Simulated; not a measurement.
# What PBE and CCSD(T) cost for ScCl

ScCl has 2 atoms, and is taken here as neutral and with spin multiplicity 3, which need not be its ground state. A run at the CCSD(T)/def2-QZVPP level (163 basis functions) finished in 33 s, on one NVIDIA H100 GPU and 2 threads of an AMD EPYC 7R13 (Zen 3). Every run below took under a minute.

Neighbour distances: Sc–Cl 2.22 Å. Single points, computed with an electronic-structure code.

| Method | Basis | Energy (hartree) | Correlation energy (hartree) | Wall time | Hardware | Notes |
| --- | --- | --- | --- | --- | --- | --- |
| PBE | def2-SVP (49 functions) | −1220.25595 | – | 11 s | 1 thread, AMD EPYC 7R13 (Zen 3) | unrestricted |
| r²SCAN | def2-SVP (49 functions) | −1220.61418 | – | 22 s | 1 thread, AMD EPYC 7R13 (Zen 3) | unrestricted |
| HF | def2-SVP (49 functions) | −1219.08149 | – | 2.0 s | 1 thread, AMD EPYC 7R13 (Zen 3) | unrestricted |
| B3LYP | def2-SVP (49 functions) | −1220.70252 | – | 2.7 s | 1 thread, AMD EPYC 7R13 (Zen 3) | unrestricted |
| PBE0 | def2-SVP (49 functions) | −1220.33290 | – | 2.9 s | 1 thread, AMD EPYC 7R13 (Zen 3) | unrestricted |
| ωB97M-V | def2-SVP (49 functions) | −1220.60555 | – | 12 s | 1 thread, AMD EPYC 7R13 (Zen 3) | unrestricted |
| B2PLYP | def2-SVP (49 functions) | −1220.29039 | – | 4.5 s | 1 thread, AMD EPYC 7R13 (Zen 3) | 14 frozen orbitals; unrestricted |
| RPA@PBE | def2-SVP (49 functions) | −1219.34155 | −0.29204 | 12 s | 1 thread, AMD EPYC 7R13 (Zen 3) | 14 frozen orbitals; unrestricted |
| CCSD(T) | def2-SVP (49 functions) | −1219.25132 | −0.16982 | 12 s | 1 thread, AMD EPYC 7R13 (Zen 3) | 14 frozen orbitals; unrestricted |
| CCSD(T) | def2-QZVPP (163 functions) | −1219.63303 | −0.26686 | 33 s | 1 × NVIDIA H100 + 2 threads, AMD EPYC 7R13 (Zen 3) | 14 frozen orbitals; unrestricted |
| CCSDT(Q) | def2-SVP (49 functions) | −1219.25211 | −0.17061 | 28 s | 1 thread, AMD EPYC 7R13 (Zen 3) | 14 frozen orbitals; unrestricted |
| CCSDTQ | def2-SVP (49 functions) | −1219.25091 | −0.17085 | 42 s | 1 × NVIDIA H100 + 2 threads, AMD EPYC 7R13 (Zen 3) | 14 frozen orbitals; restricted open-shell |

No ratio to PBE/def2-SVP is drawn for the higher levels, because of different hardware or settings or searches for a lower state. CCSDT(Q)/def2-SVP lies 0.79 millihartree below CCSD(T)/def2-SVP. A busy host probably lengthened the run of CCSDTQ/def2-SVP.

The CCSD(T)/def2-QZVPP run was launched with `dft run in.yaml --threads 2 --pin off --events-out ev --progress --plain --max-ram 24576MiB --backend cuda --devices 0, --max-vram 18GiB`.

Each time is the wall time of a single run on a shared host, where other jobs can slow it. Other jobs may have used the GPU too. The times of the program are those of a development build of December 2026. Unless noted, its times include a search for a lower state from other starts. The results hold for the settings shown, and need not be converged.
